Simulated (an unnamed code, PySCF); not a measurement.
# C6H9NO: results and run times by method

C6H9NO (SMILES CC(=O)NC1C=CC1) has 17 atoms, and is taken here as neutral and with spin multiplicity 1. A run at the CCSD(T)/def2-SVP level (157 basis functions) finished in 1.7 min in the unnamed code, on 2 threads of an Arm Neoverse V2.

Neighbour distances include: C–O 1.22 Å, C–N 1.37 to 1.44 Å, C–C 1.34 to 1.58 Å, N–H 1.01 Å. Single points, run with the unnamed code. Each one ran with 2 threads of an Arm Neoverse V2.

| Method | Basis | Energy (hartree) | Correlation energy (hartree) | Wall time | Notes |
| --- | --- | --- | --- | --- | --- |
| MP2 | def2-TZVPP (374 functions) | −363.27009 | −1.41308 | 23 s | 8 frozen orbitals |
| CCSD(T) | def2-SVP (157 functions) | −362.70646 | −1.25705 | 1.7 min | 8 frozen orbitals |

No cost ratio is given, since the runs differ in settings.

Another geometry was used too. Neighbour distances include: C–O 1.21 Å, C–N 1.36 to 1.44 Å, C–C 1.33 to 1.56 Å, N–H 1.01 Å. NMR calculation with field gradients, run with PySCF 2.14.0 (with in-house routines). Settings: pcSseg-1 (181 functions); density fitting; PBE0. Result: mean C shielding 89.6 ppm, mean H shielding 27.97 ppm, HOMO–LUMO gap 7.14 eV.

Neighbour distances include: C–O 1.21 Å, C–N 1.36 to 1.44 Å, C–C 1.33 to 1.56 Å, N–H 1.01 Å. Single point, computed with the unnamed code. Settings: def2-SVP (157 functions); no search from other starts. r²SCAN-D4 took 4.2 s on 2 threads of an Arm Neoverse V2. Result: energy −363.51399 hartree, HOMO–LUMO gap 5.08 eV.

The CCSD(T)/def2-SVP run was launched with `dft run input.yaml --threads 2 --pin off --max-ram 5220MiB --events-out events.jsonl --progress --plain --runs-dir runs`.

Each time is the wall time of a single run on a host shared with other jobs, which makes it rough. The unnamed code was a development build of December 2026, and later builds may differ in speed. Unless noted, its times include a search for a lower state from other starts. Results belong to these settings; their convergence is not shown here.
